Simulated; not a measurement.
# SiS2: results and run times by method

SiS2 has 3 atoms, and is taken here as neutral and with spin multiplicity 5, which need not be its ground state. A run at the CCSD(T)/def2-TZVPP level (126 basis functions) needed 6.5 s, on 4 threads of an Arm Neoverse V1, building on an earlier run. Every run below took under a minute.

Neighbour distances: Si–S 2.14 Å. Single points, run with an electronic-structure code. Settings: unrestricted; no search from other starts. Hardware for each run: 4 threads of an Arm Neoverse V1.

| Method | Basis | Energy (hartree) | Correlation energy (hartree) | Wall time | Notes |
| --- | --- | --- | --- | --- | --- |
| LDA | def2-TZVP (111 functions) | −1081.90590 | – | 0.55 s | started from an earlier run |
| PBE-D4 | def2-TZVP (111 functions) | −1085.32073 | – | 1.1 s | started from an earlier run |
| r²SCAN-D4 | def2-TZVP (111 functions) | −1085.72093 | – | 3.1 s | started from an earlier run |
| HF | STO-3G (27 functions) | −1071.83266 | – | 0.15 s |  |
| B3LYP-D4 | def2-TZVP (111 functions) | −1085.84705 | – | 1.6 s | started from an earlier run |
| r²SCANh-D4 | def2-TZVP (111 functions) | −1085.71201 | – | 3.5 s | started from an earlier run |
| ωB97X-V | def2-TZVP (111 functions) | −1085.59350 | – | 11 s | started from an earlier run |
| PBE-QIDH | def2-TZVP (111 functions) | −1085.11192 | – | 5.0 s | 15 frozen orbitals; started from an earlier run |
| MP2 | def2-TZVP (111 functions) | −1084.29815 | −0.35823 | 0.95 s | 15 frozen orbitals; started from an earlier run |
| RPA@PBE | def2-TZVP (111 functions) | −1084.58570 | −0.71097 | 1.5 s | 15 frozen orbitals; started from an earlier run |
| CCSD(T) | def2-TZVPP (126 functions) | −1084.38524 | −0.44510 | 6.5 s | 15 frozen orbitals; started from an earlier run |

No ratio to PBE-D4/def2-TZVP is drawn for the higher levels, because of different settings or a start from an earlier run. The T1 diagnostic reaches 0.063, so coupled cluster is less dependable here than usual.

The CCSD(T)/def2-TZVPP run was launched with `dft run in.yaml --threads 4 --pin off --events-out ev --progress --plain --max-ram 3916MiB`.

Times are wall-clock times, each measured once on a host shared with other jobs, which makes it rough. The program was a development build of December 2026, and later builds may differ in speed. The results hold for the settings shown, and need not be converged.
